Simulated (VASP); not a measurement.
# What PBEsol and r²SCAN cost for W3Ir12S6

The system is an interface cell of composition W3Ir12S6. A run at the r²SCAN level (21 atoms, 6×6×1 k mesh) took 74 min in VASP, with 1 MPI rank on an AMD EPYC (Zen 5).

Cell: 21 atoms, edges of 5.423, 5.423 and 24.442 Å, angles of 90°, 90° and 120°. Single point with forces and stress, computed with VASP 6.6.1. Settings: plane waves to 400 eV with PAW (Ir, S, W_sv); a 6×6×1 k mesh; no spin polarisation. PBEsol-D4 took 24 min with 1 MPI rank on an AMD EPYC (Zen 5). Result: no gap, largest force 0.123 eV/Å.

Another structure of this composition: 21 atoms, edges of 5.510, 5.510 and 24.480 Å, angles of 90°, 90° and 120°. Single point with forces and stress, run with VASP 6.6.1. Settings: plane waves to 440 eV with PAW (Ir, S, W_sv); a 6×6×1 k mesh; no spin polarisation. r²SCAN took 74 min with 1 MPI rank on an AMD EPYC (Zen 5). Result: no gap, largest force 0.173 eV/Å.

The time of r²SCAN includes a first step with PBE, which took 17 min.

Each step of the r²SCAN run was launched with `mpirun -np 1 vasp_std > vasp.out`.

Each time is the wall time of a single run on a shared host, where other jobs can slow it. The results hold for the settings shown, and need not be converged.
